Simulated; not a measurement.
# What r²SCAN and CCSD(T) cost for C6H3NOS

C6H3NOS (SMILES N#Cc1cscc1C=O) has 12 atoms, and is taken here as neutral and with spin multiplicity 1. A run at the CCSD(T)/def2-SVP level (145 basis functions) took 1.7 min, on 2 threads of an Intel Xeon at 2.5 GHz (Skylake/Cascade Lake).

Neighbour distances include: C–S 1.72 to 1.73 Å, C–O 1.22 Å, C–N 1.17 Å, C–C 1.39 to 1.48 Å. Single points, computed with an electronic-structure code. Each run used 2 threads of an Intel Xeon at 2.5 GHz (Skylake/Cascade Lake).

| Method | Basis | Energy (hartree) | Correlation energy (hartree) | Wall time | Notes |
| --- | --- | --- | --- | --- | --- |
| MP2 | def2-TZVPP (332 functions) | −757.42051 | −1.51754 | 51 s | 13 frozen orbitals |
| CCSD(T) | def2-SVP (145 functions) | −756.67759 | −1.32486 | 1.7 min | 13 frozen orbitals |

No ratio is drawn from the two times, since the runs differ in settings.

Another geometry was used too. Neighbour distances include: C–S 1.71 to 1.72 Å, C–O 1.20 Å, C–N 1.15 Å, C–C 1.37 to 1.46 Å. Single point, computed with an electronic-structure code. Settings: def2-SVP (145 functions); no search from other starts. r²SCAN-D4 took 7.5 s on 2 threads of an Intel Xeon at 2.5 GHz (Skylake/Cascade Lake). Result: energy −757.95534 hartree, HOMO–LUMO gap 3.55 eV.

The CCSD(T)/def2-SVP run was launched with `dft run input.yaml --threads 2 --pin off --max-ram 5220MiB --events-out events.jsonl --progress --plain --runs-dir runs`.

Each time is the wall time of a single run on a shared host, where other jobs can slow it. The program was a development build of December 2026, and later builds may differ in speed. Unless noted, its times include a search for a lower state from other starts. Results belong to these settings; their convergence is not shown here.
